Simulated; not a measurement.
# Timings for BeSiH: PBE, CCSD(T) and more

BeSiH has 3 atoms, and is taken here with a charge of +1 and with spin multiplicity 5, which need not be its ground state. A run at the CCSD(T)/def2-QZVPP level (136 basis functions) finished in 4.8 s, on 4 threads of an Arm Neoverse V1. Every run below took under a minute.

Neighbour distances: Be–Si 2.08 Å, Si–H 1.49 Å. Single points, computed with an electronic-structure code. Settings: def2-QZVPP (136 functions); unrestricted.

| Method | Energy (hartree) | Correlation energy (hartree) | Wall time | Hardware | Notes |
| --- | --- | --- | --- | --- | --- |
| BLYP | −304.27424 | – | 3.0 s | 1 thread, Arm Neoverse V1 |  |
| PBE | −304.10231 | – | 3.2 s | 1 thread, Arm Neoverse V1 |  |
| B97M-V | −304.22232 | – | 10 s | 1 thread, Arm Neoverse V1 |  |
| r²SCAN | −304.24996 | – | 6.0 s | 1 thread, Arm Neoverse V1 |  |
| HF | −303.66535 | – | 1.7 s | 1 thread, Arm Neoverse V1 |  |
| B3LYP | −304.29669 | – | 3.3 s | 1 thread, Arm Neoverse V1 |  |
| PBE0 | −304.12912 | – | 2.9 s | 1 thread, Arm Neoverse V1 |  |
| ωB97M-V | −304.22961 | – | 10 s | 1 thread, Arm Neoverse V1 |  |
| B2PLYP | −304.12794 | – | 5.5 s | 1 thread, Arm Neoverse V1 | 6 frozen orbitals |
| CCSD(T) | −303.76797 | −0.10261 | 4.8 s | 4 threads, Arm Neoverse V1 | 6 frozen orbitals |

No ratio to PBE is drawn for the higher levels, because of different hardware or searches for a lower state. The T1 diagnostic reaches 0.054, so coupled cluster is less dependable here than usual.

The CCSD(T) run was launched with `dft run in.yaml --threads 4 --pin off --events-out ev --progress --plain --max-ram 9574MiB`.

Times are wall-clock times, each measured once on a host shared with other jobs, which makes it rough. The times of the program are those of a development build of December 2026. Unless noted, its times include a search for a lower state from other starts. Results belong to these settings; their convergence is not shown here.
